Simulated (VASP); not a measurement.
What PBE and r²SCAN cost for Sn7Si

The system is a crystal of composition Sn7Si. A run at the r²SCAN level (8 atoms, 6×6×6 k mesh) finished in 18 min in VASP, with 1 MPI rank on an AMD EPYC (Zen 5).

Cell: 8 atoms, space group P-6m2, edges of 6.720, 6.720 and 5.390 Å, angles of 90°, 90° and 120°, 26.35 Å³ per atom. Single points with forces and stress, computed with VASP 6.6.1. Settings: a 6×6×6 k mesh; no spin polarisation. Each run used 1 MPI rank on an AMD EPYC (Zen 5).

Method  Basis                   Gap (eV)  Pressure (GPa)  Largest force (eV/Å)  Wall time  Notes
PBE     PAW (Si, Sn_d), 500 eV  none      0.0             0.002                 4.1 min
r²SCAN  PAW (Si, Sn_d), 550 eV  none      −1.3            0.090                 18 min     also fields on a grid

No cost ratio is given, since the runs differ in settings. The time of r²SCAN includes a first step with PBE, which took 4.7 min.

Each step of the r²SCAN run was launched with:
    mpirun -np 1 vasp_std > vasp.out

Times are wall-clock times, each measured once on a shared host, where other jobs can slow it. Results belong to these settings; their convergence is not shown here.
